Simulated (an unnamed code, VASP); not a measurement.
# What HSE06 cost for LuSeF

The system is a crystal of composition LuSeF. A run at the HSE06 level (6 atoms, 3×3×2 k mesh) needed 30 min in VASP, with 1 MPI rank on an Intel Xeon Platinum 8488C (Sapphire Rapids).

Starting cell: 6 atoms, space group Pmmn, edges of 3.912, 4.033 and 8.916 Å, angles of 90°, 23.45 Å³ per atom. Relaxation of cell and atoms, computed with the unnamed code. Settings: plane waves to 500 eV with PAW; a 6×6×4 k mesh; no spin polarisation; r²SCAN+rVV10. Result: relaxed volume 23.38 Å³/atom, gap 1.81 eV.

Another cell: 6 atoms, space group P4/nmm, edges of 3.937, 3.937 and 6.792 Å, angles of 90°, 17.54 Å³ per atom. Single point with forces and stress, computed with VASP 6.6.1. Settings: plane waves to 520 eV with PAW (F, Lu, Se); a 3×3×2 k mesh; no spin polarisation. HSE06 took 30 min with 1 MPI rank on an Intel Xeon Platinum 8488C (Sapphire Rapids). Result: gap 2.07 eV, pressure −2.5 GPa, largest force 0.950 eV/Å.

The forces show that the atoms are well away from equilibrium. The time of HSE06 includes a first step with PBE, which took 34 s.

Each step of the HSE06 run was launched with `mpirun -np 1 vasp_std > vasp.out`.

Each time is the wall time of a single run on a shared host, where other jobs can slow it. The unnamed code was a development build of December 2026. Gaps are read on the k mesh, which can miss the band edges. Results belong to these settings; their convergence is not shown here.
